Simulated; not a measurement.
# KInSiH4OCl at 2 levels of theory: results, times and hardware

KInSiH4OCl has 9 atoms, and is taken here with a charge of +1 and with spin multiplicity 1. A run at the CCSD(T)/def2-SVP level (120 basis functions) took 20 s, on 2 threads of an Arm Neoverse V2. Every run below took under a minute.

Neighbour distances include: K–In 4.27 Å, In–O 2.17 Å, K–Cl 3.21 Å, Si–Cl 2.14 Å. Single points, computed with an electronic-structure code. Settings: core potential. Each one ran with 2 threads of an Arm Neoverse V2.
- MP2 (def2-TZVPP, 254 functions; 20 frozen orbitals): 8.7 s; energy −1615.02978 hartree, correlation energy −1.00048 hartree
- CCSD(T) (def2-SVP, 120 functions; 20 frozen orbitals): 20 s; energy −1614.20860 hartree, correlation energy −0.61270 hartree

No cost ratio is given, since the runs differ in settings.

The CCSD(T)/def2-SVP run was launched with `dft run input.yaml --threads 2 --pin off --max-ram 4350MiB --events-out events.jsonl --progress --plain --runs-dir runs`.

Times are wall-clock times, each measured once on a shared host, where other jobs can slow it. The times of the program are those of a development build of December 2026. Unless noted, its times include a search for a lower state from other starts. The results hold for the settings shown, and need not be converged.
